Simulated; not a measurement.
# TaSi3 at 3 levels of theory: results, times and hardware

TaSi3 has 4 atoms, and is taken here as neutral and with spin multiplicity 2. A run at the PBE0-D4/def2-TZVPD level (172 basis functions) needed 15 s, on 4 threads of an Arm Neoverse V2, building on an earlier run. Every run below took under a minute.

Neighbour distances: Ta–Si 2.44 to 3.37 Å, Si–Si 2.35 to 2.56 Å. Single points, run with an electronic-structure code. Settings: def2-TZVPD (172 functions); unrestricted; no search from other starts; core potential; started from an earlier run. Each one ran with 4 threads of an Arm Neoverse V2.
- PBE-D4: 11 s; energy −924.98912 hartree
- r²SCAN-D4: 27 s; energy −925.31787 hartree
- PBE0-D4: 15 s; energy −924.99730 hartree

No ratio to PBE-D4 is drawn for r²SCAN-D4 or PBE0-D4, because of a start from an earlier run. ⟨S²⟩ of the unrestricted determinant reaches 1.25, against 0.75 for a pure spin state.

The PBE0-D4 run was launched with `dft run in.yaml --threads 4 --pin off --events-out ev --progress --plain --max-ram 3916MiB`.

Times are wall-clock times, each measured once on a host shared with other jobs, which makes it rough. The program was a development build of December 2026, and later builds may differ in speed. The results hold for the settings shown, and need not be converged.
